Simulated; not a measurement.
# Timings for AuGe6: PBE, RPA@PBE and more

AuGe6 has 7 atoms, and is taken here with a charge of −1 and with spin multiplicity 1. A run at the RPA@PBE/def2-SVPD level (263 basis functions) finished in 29 s, on 4 threads of an Arm Neoverse V2, building on an earlier run.

Neighbour distances: Au–Ge 2.55 to 2.62 Å, Ge–Ge 2.55 to 2.91 Å. Single points, computed with an electronic-structure code. Settings: no search from other starts; core potential; started from an earlier run. Each run used 4 threads of an Arm Neoverse V2.
- PBE-D4 (def2-SVP, 224 functions; also forces): 7.0 s; energy −12594.66889 hartree, HOMO–LUMO gap 1.22 eV
- r²SCAN-D4 (def2-SVP, 224 functions): 17 s; energy −12596.49698 hartree, HOMO–LUMO gap 1.39 eV
- B3LYP-D4 (def2-SVP, 224 functions): 14 s; energy −12596.78069 hartree, HOMO–LUMO gap 2.23 eV
- PBE0-D4 (def2-SVP, 224 functions): 21 s; energy −12594.90380 hartree, HOMO–LUMO gap 2.52 eV
- MP2 (def2-SVPD, 263 functions; 54 frozen orbitals): 28 s; energy −12587.37786 hartree, correlation energy −1.84640 hartree
- RPA@PBE (def2-SVPD, 263 functions; 54 frozen orbitals): 29 s; energy −12587.82668 hartree, correlation energy −2.42642 hartree

No ratio to PBE-D4/def2-SVP is drawn for the higher levels, since the runs differ in settings.

The RPA@PBE/def2-SVPD run was launched with `dft run in.yaml --threads 4 --pin off --events-out ev --progress --plain --max-ram 4787MiB`.

Times are wall-clock times, each measured once on a host shared with other jobs, which makes it rough. The program was a development build of December 2026, and later builds may differ in speed. Results belong to these settings; their convergence is not shown here.
